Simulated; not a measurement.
# What PBE and CCSD(T) cost for SiN2H8S

SiN2H8S has 12 atoms, and is taken here as neutral and with spin multiplicity 1. A run at the CCSD(T)/def2-TZVPP level (258 basis functions) took 3.5 min, on 4 threads of an Arm Neoverse N1.

Neighbour distances: Si–N 1.70 to 1.73 Å, S–H 1.34 to 1.36 Å, Si–H 1.49 Å, N–H 1.01 Å. No bond of normal length joins SiN2H6 and H2S, which come within 2.21 Å. The geometry need not be a minimum. Single points, computed with an electronic-structure code. Each one ran with 4 threads of an Arm Neoverse N1.

| Method | Basis | Energy (hartree) | Correlation energy (hartree) | HOMO–LUMO gap (eV) | Wall time | Notes |
| --- | --- | --- | --- | --- | --- | --- |
| BLYP-D4 | def2-TZVPP (258 functions) | −802.09774 | – | – | 3.2 s |  |
| PBE-D4 | def2-TZVPP (258 functions) | −801.67298 | – | – | 3.1 s |  |
| B97M-V | def2-TZVPP (258 functions) | −801.94038 | – | – | 13 s |  |
| r²SCAN-D4 | def2-TZVPP (258 functions) | −802.01772 | – | – | 6.5 s |  |
| HF | STO-3G (36 functions) | −790.90179 | – | – | 0.30 s |  |
| B3LYP-D4 | def2-TZVPP (258 functions) | −802.19783 | – | – | 4.3 s |  |
| PBE0-D4 | def2-TZVPP (258 functions) | −801.74594 | – | 7.90 | 4.8 s |  |
| ωB97M-V | def2-TZVPP (258 functions) | −802.03192 | – | – | 13 s |  |
| PBE-QIDH | def2-TZVPP (258 functions) | −801.55820 | – | – | 8.5 s | 12 frozen orbitals |
| MP2 | def2-QZVPP (494 functions) | −801.00260 | −0.81859 | – | 40 s | 12 frozen orbitals |
| RPA@PBE | def2-TZVPP (258 functions) | −801.39873 | −1.29249 | – | 8.0 s | 12 frozen orbitals |
| CCSD(T) | def2-TZVPP (258 functions) | −801.00266 | −0.84542 | – | 3.5 min | 12 frozen orbitals |

With matching settings and hardware, PBE-QIDH/def2-TZVPP took about 2.8 times as long as PBE-D4/def2-TZVPP, RPA@PBE/def2-TZVPP about 2.6 times and CCSD(T)/def2-TZVPP about 69 times. No ratio to PBE-D4/def2-TZVPP is drawn for MP2/def2-QZVPP, since the runs differ in settings.

The CCSD(T)/def2-TZVPP run was launched with `dft run in.yaml --threads 4 --pin off --events-out ev --progress --plain --max-ram 9574MiB`.

Times are wall-clock times, each measured once on a shared host, where other jobs can slow it. The program was a development build of December 2026, and later builds may differ in speed. Unless noted, its times include a search for a lower state from other starts. The results hold for the settings shown, and need not be converged.
